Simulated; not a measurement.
# How long does CCSD(T) take for CH7NOSi?

CH7NOSi (SMILES C[NH+][SiH2]O) has 11 atoms, and is taken here with a charge of +1 and with spin multiplicity 2. A run at the CCSD(T)/def2-SVP level (95 basis functions) needed 46 s, on 2 threads of an AMD EPYC (Zen 3).

Neighbour distances include: Si–O 1.63 Å, Si–N 1.84 Å, C–N 1.42 Å, Si–H 1.49 Å. Single points, run with an electronic-structure code. Settings: unrestricted. Each one ran with 2 threads of an AMD EPYC (Zen 3).
- PBE0 (def2-TZVPD, 220 functions; also forces): 23 s; energy −461.30158 hartree
- MP2 (def2-TZVPP, 233 functions; 8 frozen orbitals): 19 s; energy −460.77691 hartree, correlation energy −0.70309 hartree
- CCSD(T) (def2-SVP, 95 functions; 8 frozen orbitals): 46 s; energy −460.38638 hartree, correlation energy −0.62834 hartree

No ratio to PBE0/def2-TZVPD is drawn for MP2/def2-TZVPP or CCSD(T)/def2-SVP, since the runs differ in settings.

Another geometry was used too. Neighbour distances include: Si–O 1.59 Å, Si–N 1.76 Å, C–N 1.40 Å, Si–H 1.47 Å. Single point, run with an electronic-structure code. Settings: def2-SVP (95 functions); unrestricted; no search from other starts. r²SCAN-D4 took 6.0 s on 2 threads of an AMD EPYC (Zen 3). Result: energy −461.18857 hartree.

The CCSD(T)/def2-SVP run was launched with `dft run input.yaml --threads 2 --pin off --max-ram 4350MiB --events-out events.jsonl --progress --plain --runs-dir runs`.

Each time is the wall time of a single run on a shared host, where other jobs can slow it. The program was a development build of December 2026, and later builds may differ in speed. Unless noted, its times include a search for a lower state from other starts. Results belong to these settings; their convergence is not shown here.
